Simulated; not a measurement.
# Timings for SnGe6: PBE, MP2 and more

SnGe6 has 7 atoms, and is taken here as neutral and with spin multiplicity 1. A run at the MP2/def2-SVP level (218 basis functions) took 18 s, on 4 threads of an Arm Neoverse V1, building on an earlier run. Every run below took under a minute.

Neighbour distances: Sn–Ge 2.67 to 2.98 Å, Ge–Ge 2.51 to 2.98 Å. Single points, computed with an electronic-structure code. Settings: no search from other starts; core potential; started from an earlier run. Each run used 4 threads of an Arm Neoverse V1.

| Method | Basis | Energy (hartree) | Correlation energy (hartree) | HOMO–LUMO gap (eV) | Dipole (D) | Wall time | Notes |
| --- | --- | --- | --- | --- | --- | --- | --- |
| PBE-D4 | def2-TZVP (338 functions) | −12674.67557 | – | 1.13 | 1.12 | 14 s | also forces |
| r²SCAN-D4 | def2-TZVP (338 functions) | −12676.53719 | – | 1.30 | – | 27 s |  |
| LC-ωPBE | def2-TZVP (338 functions) | −12674.76018 | – | 5.92 | – | 24 s |  |
| PBE0-D4 | def2-TZVP (338 functions) | −12674.96476 | – | 2.38 | – | 50 s |  |
| MP2 | def2-SVP (218 functions) | −12665.50975 | −1.48081 | – | – | 18 s | 58 frozen orbitals |

No ratio to PBE-D4/def2-TZVP is drawn for the higher levels, since the runs differ in settings.

The MP2/def2-SVP run was launched with `dft run in.yaml --threads 4 --pin off --events-out ev --progress --plain --max-ram 4787MiB`.

Each time is the wall time of a single run on a host shared with other jobs, which makes it rough. The times of the program are those of a development build of December 2026. Results belong to these settings; their convergence is not shown here.
